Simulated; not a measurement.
# How long does MP2 take for C6H14Br2HfO4?

C6H14Br2HfO4 has 27 atoms, and is taken here as neutral and with spin multiplicity 1. A run at the MP2/def2-SVP level (306 basis functions) needed 21 s, on 4 threads of an Arm Neoverse V2, building on an earlier run. Every run below took under a minute.

Neighbour distances include: Hf–Br 2.54 to 2.63 Å, Hf–O 1.96 to 2.41 Å, Hf–C 3.00 to 3.01 Å, C–O 1.39 to 1.44 Å. Single points, run with an electronic-structure code. Settings: def2-SVP (306 functions); no search from other starts; core potential; started from an earlier run. Each one ran with 4 threads of an Arm Neoverse V2.

| Method | Energy (hartree) | Correlation energy (hartree) | HOMO–LUMO gap (eV) | Dipole (D) | Wall time | Notes |
| --- | --- | --- | --- | --- | --- | --- |
| PBE-D4 | −5732.18033 | – | 4.65 | – | 9.0 s |  |
| r²SCAN-D4 | −5733.27667 | – | 5.16 | 8.51 | 21 s | also forces |
| PBE0-D4 | −5732.36370 | – | 6.77 | – | 16 s |  |
| MP2 | −5728.65079 | −2.27960 | – | – | 21 s | 28 frozen orbitals |

No ratio to PBE-D4 is drawn for r²SCAN-D4, PBE0-D4 or MP2, because of different settings or a start from an earlier run.

The MP2 run was launched with `dft run in.yaml --threads 4 --pin off --events-out ev --progress --plain --max-ram 6963MiB`.

Times are wall-clock times, each measured once on a host shared with other jobs, which makes it rough. The program was a development build of December 2026, and later builds may differ in speed. Results belong to these settings; their convergence is not shown here.
